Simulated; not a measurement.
What PBE and PBE0 cost for CoCl3

CoCl3 has 4 atoms, and is taken here with a charge of −1 and with spin multiplicity 6, which need not be its ground state. A run at the PBE0-D4/def2-TZVPD level (186 basis functions) took 20 s, on 4 threads of an Arm Neoverse V2. Every run below took under a minute.

Neighbour distances: Co–Cl 2.11 Å. Single points, computed with an electronic-structure code. Settings: def2-TZVPD (186 functions); unrestricted; no search from other starts. Each run used 4 threads of an Arm Neoverse V2.

Method     Energy (hartree)  Wall time  Notes
PBE-D4     −2762.74847       4.8 s      started from an earlier run
r²SCAN-D4  −2763.43048       28 s       started from an earlier run
PBE0-D4    −2762.82925       20 s

No ratio to PBE-D4 is drawn for r²SCAN-D4 or PBE0-D4, because of different settings or a start from an earlier run. The highest filled level lies above zero in at least one run, where the extra charge is then held only by the finite basis.

The PBE0-D4 run was launched with:
    dft run in.yaml --threads 4 --pin off --events-out ev --progress --plain --max-ram 3916MiB

Times are wall-clock times, each measured once on a host shared with other jobs, which makes it rough. The times of the program are those of a development build of December 2026. The results hold for the settings shown, and need not be converged.
